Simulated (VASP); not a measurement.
# What PBE and r²SCAN cost for CmIr

The system is a crystal of composition CmIr. A run at the r²SCAN level (2 atoms, 10×10×10 k mesh) took 12 min in VASP, with 1 MPI rank on an Intel Xeon.

Cell: 2 atoms, space group Pm-3m, edges of 3.479, 3.479 and 3.484 Å, angles of 90°, 21.08 Å³ per atom. Single points with forces, stress and fields on a grid, run with VASP 6.6.1. Settings: a 10×10×10 k mesh.

| Method | Basis | Gap (eV) | Pressure (GPa) | Net moment (μB) | Wall time | Hardware | Notes |
| --- | --- | --- | --- | --- | --- | --- | --- |
| PBE | PAW (Cm, Ir), 500 eV | none | −16.8 | – | 4.2 min | 1 MPI rank, AMD EPYC (Zen 3) | no spin polarisation |
| r²SCAN | PAW (Cm, Ir), 800 eV | none | −3.1 | 0.79 | 12 min | 1 MPI rank, Intel Xeon | spin-polarised; also populations |

No ratio is drawn from the two times, since the runs differ in hardware and settings. The time of r²SCAN includes a first step with PBE, which took 5.7 min.

Each step of the r²SCAN run was launched with `mpirun -np 1 vasp_std > vasp.out`.

Times are wall-clock times, each measured once on a shared host, where other jobs can slow it. Some runs may not have reached the lowest state. The results hold for the settings shown, and need not be converged.
